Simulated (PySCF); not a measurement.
# Timings for C3H4NO: CAM-B3LYP and PBE0

C3H4NO (SMILES C=NC=C[O-]) has 9 atoms, and is taken here with a charge of −1 and with spin multiplicity 1. A run at the PBE0-D3(BJ)/ma-def2-TZVP level (199 basis functions) finished in 18 s in PySCF, on 1 thread of an Intel Xeon at 2.5 GHz. Every run below took under a minute.

Neighbour distances: C–O 1.24 Å, C–N 1.29 to 1.35 Å, C–C 1.41 Å, C–H 1.10 to 1.13 Å. TDDFT calculation with polarisability, computed with PySCF 2.14.0 (with in-house routines). Settings: def2-SVPD (135 functions); density fitting. CAM-B3LYP (6 singlets) took 22 s on 1 thread of an Intel Xeon at 2.5 GHz. Result: lowest singlet excitation 4.01 eV, HOMO–LUMO gap 6.65 eV.

The geometry is the same as above. Single point, computed with PySCF 2.14.0 (with in-house routines). Settings: ma-def2-TZVP (199 functions); density fitting. PBE0-D3(BJ) took 18 s on 1 thread of an Intel Xeon at 2.5 GHz. Result: energy −246.51264 hartree, HOMO–LUMO gap 3.60 eV.

Each time is the wall time of a single run on a host shared with other jobs, which makes it rough. Results belong to these settings; their convergence is not shown here.
